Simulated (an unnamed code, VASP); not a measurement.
# Cd2Sb3As at 2 levels of theory: results, times and hardware

The system is a crystal of composition Cd2Sb3As. A relaxation of cell and atoms at the r²SCAN+rVV10 level (6 atoms, 6×6×4 k mesh) took 2.5 min in the unnamed code, on 2 threads of an AMD EPYC 7R43 (Zen 3).

Starting cell: 6 atoms, space group P3m1, edges of 4.841, 4.841 and 8.931 Å, angles of 90°, 90° and 120°, 30.21 Å³ per atom. Relaxation of cell and atoms, computed with the unnamed code. Settings: plane waves to 500 eV with PAW; a 6×6×4 k mesh; no spin polarisation. r²SCAN+rVV10 took 2.5 min on 2 threads of an AMD EPYC 7R43 (Zen 3). Result: relaxed volume 30.83 Å³/atom, no gap.

Another cell: 6 atoms, space group P1, edges of 4.846, 4.829 and 9.118 Å, angles of 99.1°, 92.8° and 119.8°, 30.14 Å³ per atom. Single point with forces and stress, computed with VASP 6.6.1. Settings: plane waves to 520 eV with PAW (As, Cd, Sb); a 6×6×2 k mesh; no spin polarisation; PBEsol with 1 MPI rank on an AMD EPYC 7R13 (Zen 3). Result: no gap, pressure 0.2 GPa, largest force 0.039 eV/Å.

The r²SCAN+rVV10 run was launched with `dft run input.yaml --threads 2 --pin off --max-ram 2211MiB --backend cpu --events-out ev --progress --plain --runs-dir out`.

Each time is the wall time of a single run on a shared host, where other jobs can slow it. The times of the unnamed code are those of a development build of December 2026. Results belong to these settings; their convergence is not shown here.
